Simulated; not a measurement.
# C3H9MnN6S3 at 5 levels of theory: results, times and hardware

C3H9MnN6S3 has 22 atoms, and is taken here with a charge of −1 and with spin multiplicity 2. A run at the RPA@PBE/def2-TZVP level (489 basis functions) took 9.5 s, on one NVIDIA H100 GPU and 2 threads of an AMD EPYC 7R13 (Zen 3), building on an earlier run. Every run below took under a minute.

Neighbour distances: Mn–N 1.91 to 2.10 Å, C–S 1.64 Å, C–N 1.20 Å, N–H 1.03 Å. Single points, computed with an electronic-structure code. Settings: unrestricted. Each one ran with one NVIDIA H100 GPU and 2 threads of an AMD EPYC 7R13 (Zen 3).

| Method | Basis | Energy (hartree) | Correlation energy (hartree) | Wall time | Notes |
| --- | --- | --- | --- | --- | --- |
| PBE-D3(BJ) | def2-SVP (256 functions) | −2791.95006 | – | 13 s | also forces |
| r²SCAN-D4 | def2-TZVP (489 functions) | −2793.94894 | – | 11 s | no search from other starts; density fitting; started from an earlier run; also forces |
| PBE0-D4 | def2-TZVP (489 functions) | −2793.12395 | – | 7.0 s | no search from other starts; density fitting; started from an earlier run |
| MP2 | def2-TZVP (489 functions) | −2790.94093 | −2.69773 | 11 s | 29 frozen orbitals; no search from other starts; started from an earlier run |
| RPA@PBE | def2-TZVP (489 functions) | −2792.24257 | −4.31141 | 9.5 s | 29 frozen orbitals; no search from other starts; started from an earlier run |

No ratio to PBE-D3(BJ)/def2-SVP is drawn for the higher levels, since the runs differ in settings. ⟨S²⟩ of the unrestricted determinant reaches 1.19, against 0.75 for a pure spin state.

The RPA@PBE/def2-TZVP run was launched with `dft run in.yaml --threads 2 --pin off --events-out ev --progress --plain --max-ram 22528MiB --backend cuda --devices 0, --max-vram 18GiB`.

Each time is the wall time of a single run on a host shared with other jobs, which makes it rough. Other jobs may have used the GPU too. The program was a development build of December 2026, and later builds may differ in speed. Unless noted, its times include a search for a lower state from other starts. Results belong to these settings; their convergence is not shown here.
